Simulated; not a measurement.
# How long does PBE0 take for MoS2Cl2?

MoS2Cl2 has 5 atoms, and is taken here with a charge of −1 and with spin multiplicity 2. A run at the PBE0-D4/def2-TZVPD level (224 basis functions) needed 6.0 s, on 4 threads of an AMD EPYC 9B45 (Zen 5), building on an earlier run.

Neighbour distances: Mo–Cl 2.26 Å, Mo–S 2.11 Å. Single points, computed with an electronic-structure code. Settings: def2-TZVPD (224 functions); unrestricted; no search from other starts; core potential; started from an earlier run. Each run used 4 threads of an AMD EPYC 9B45 (Zen 5).
- PBE-D4: 2.1 s; energy −1784.69027 hartree
- r²SCAN-D4: 4.4 s; energy −1785.28801 hartree
- PBE0-D4: 6.0 s; energy −1784.76304 hartree

No ratio to PBE-D4 is drawn for r²SCAN-D4 or PBE0-D4, because of a start from an earlier run. The highest filled level lies above zero in at least one run, where the extra charge is then held only by the finite basis.

The PBE0-D4 run was launched with `dft run in.yaml --threads 4 --pin off --events-out ev --progress --plain --max-ram 3916MiB`.

Each time is the wall time of a single run on a host shared with other jobs, which makes it rough. The times of the program are those of a development build of December 2026. The results hold for the settings shown, and need not be converged.
